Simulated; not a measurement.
# How long does MP2 take for CrO?

CrO has 2 atoms, and is taken here with a charge of +1 and with spin multiplicity 4, which need not be its ground state. A run at the MP2/def2-QZVPP level (150 basis functions) finished in 2.3 min, on 1 thread of an Arm Neoverse N1. Every run below took under five minutes.

Neighbour distances: Cr–O 1.51 Å. Single points, computed with an electronic-structure code.

| Method | Basis | Energy (hartree) | Correlation energy (hartree) | Wall time | Hardware | Notes |
| --- | --- | --- | --- | --- | --- | --- |
| BLYP | def2-SVP (45 functions) | −1119.20497 | – | 13 s | 1 thread, Arm Neoverse V1 | unrestricted |
| PBE | def2-SVP (45 functions) | −1118.86154 | – | 11 s | 1 thread, Arm Neoverse V1 | unrestricted |
| r²SCAN | def2-SVP (45 functions) | −1119.09964 | – | 12 s | 1 thread, Arm Neoverse V1 | unrestricted |
| HF | def2-SVP (45 functions) | −1117.64697 | – | 4.2 s | 1 thread, Arm Neoverse V1 | unrestricted |
| B3LYP | def2-SVP (45 functions) | −1119.16694 | – | 2.5 s | 1 thread, Arm Neoverse V1 | unrestricted |
| PBE0 | def2-SVP (45 functions) | −1118.85595 | – | 2.9 s | 1 thread, Arm Neoverse V1 | unrestricted |
| ωB97M-V | def2-SVP (45 functions) | −1119.05713 | – | 12 s | 1 thread, Arm Neoverse V1 | unrestricted |
| B2PLYP | def2-SVP (45 functions) | −1118.80770 | – | 8.0 s | 1 thread, Arm Neoverse V1 | 10 frozen orbitals; unrestricted |
| MP2 | def2-QZVPP (150 functions) | −1118.24614 | −0.33396 | 2.3 min | 1 thread, Arm Neoverse N1 | 10 frozen orbitals; unrestricted |
| RPA@PBE | def2-SVP (45 functions) | −1118.06488 | −0.52446 | 16 s | 1 thread, Arm Neoverse V1 | 10 frozen orbitals; unrestricted |
| CCSD(T) | def2-SVP (45 functions) | −1117.95354 | −0.36980 | 21 s | 1 thread, Arm Neoverse V1 | 10 frozen orbitals; restricted open-shell |
| CCSDT(Q) | def2-SVP (45 functions) | −1117.95288 | −0.36914 | 50 s | 1 thread, Arm Neoverse V1 | 10 frozen orbitals; restricted open-shell |

No ratio to PBE/def2-SVP is drawn for the higher levels, because of different hardware or settings or searches for a lower state. ⟨S²⟩ of the unrestricted determinant reaches 4.56, against 3.75 for a pure spin state. CCSDT(Q)/def2-SVP lies 0.66 millihartree above CCSD(T)/def2-SVP. The T1 diagnostic reaches 0.073, so coupled cluster is less dependable here than usual.

The MP2/def2-QZVPP run was launched with `dft run in.yaml --threads 1 --pin off --events-out ev --progress --plain --max-ram 1843MiB`.

Each time is the wall time of a single run on a host shared with other jobs, which makes it rough. The program was a development build of December 2026, and later builds may differ in speed. Unless noted, its times include a search for a lower state from other starts. The results hold for the settings shown, and need not be converged.
